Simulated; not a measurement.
# Timings for Li5Sn: PBE, CCSD(T) and more

Li5Sn has 6 atoms, and is taken here with a charge of −1 and with spin multiplicity 3, which need not be its ground state. A run at the CCSD(T)/def2-TZVPPD level (166 basis functions) took 6.9 min, on 4 threads of an Arm Neoverse V1, building on an earlier run. Every run below took under ten minutes.

Neighbour distances: Li–Sn 2.66 to 2.74 Å, Li–Li 2.98 to 3.05 Å. Single points, computed with an electronic-structure code. Settings: unrestricted; no search from other starts. Each run used 4 threads of an Arm Neoverse V1.

| Method | Basis | Energy (hartree) | Correlation energy (hartree) | Wall time | Notes |
| --- | --- | --- | --- | --- | --- |
| PBE-D4 | def2-TZVPD (141 functions) | −251.87189 | – | 2.3 s | core potential; started from an earlier run |
| revPBE-D4 | def2-TZVPD (141 functions) | −252.03268 | – | 2.3 s | core potential; started from an earlier run |
| B97M-V | def2-TZVPD (141 functions) | −252.08185 | – | 11 s | core potential; started from an earlier run |
| r²SCAN-D4 | def2-TZVPD (141 functions) | −252.03933 | – | 6.0 s | core potential; started from an earlier run |
| HF | STO-3G (52 functions) | −6000.04188 | – | 0.85 s |  |
| CAM-B3LYP-D4 | def2-TZVPD (141 functions) | −251.87682 | – | 4.3 s | core potential; started from an earlier run |
| PBE0-D4 | def2-TZVPD (141 functions) | −251.89773 | – | 3.5 s | core potential; started from an earlier run |
| r²SCAN0-D4 | def2-TZVPD (141 functions) | −252.00822 | – | 7.5 s | core potential; started from an earlier run |
| PBE-QIDH | def2-TZVPD (141 functions) | −251.70669 | – | 6.5 s | 4 frozen orbitals; core potential; started from an earlier run |
| MP2 | def2-TZVPD (141 functions) | −251.19108 | −0.53983 | 2.6 s | 4 frozen orbitals; core potential; started from an earlier run |
| RPA@PBE | def2-TZVPD (141 functions) | −251.53319 | −0.91396 | 4.7 s | 4 frozen orbitals; core potential; started from an earlier run |
| CCSD(T) | def2-TZVPPD (166 functions) | −251.24770 | −0.59533 | 6.9 min | 4 frozen orbitals; core potential; started from an earlier run |

No ratio to PBE-D4/def2-TZVPD is drawn for the higher levels, because of different settings or a start from an earlier run. The highest filled level lies above zero in at least one run, where the extra charge is then held only by the finite basis. ⟨S²⟩ of the unrestricted determinant reaches 2.30, against 2.00 for a pure spin state. The T1 diagnostic reaches 0.048, so coupled cluster is less dependable here than usual.

The CCSD(T)/def2-TZVPPD run was launched with `dft run in.yaml --threads 4 --pin off --events-out ev --progress --plain --max-ram 3916MiB`.

Times are wall-clock times, each measured once on a shared host, where other jobs can slow it. The program was a development build of December 2026, and later builds may differ in speed. Results belong to these settings; their convergence is not shown here.
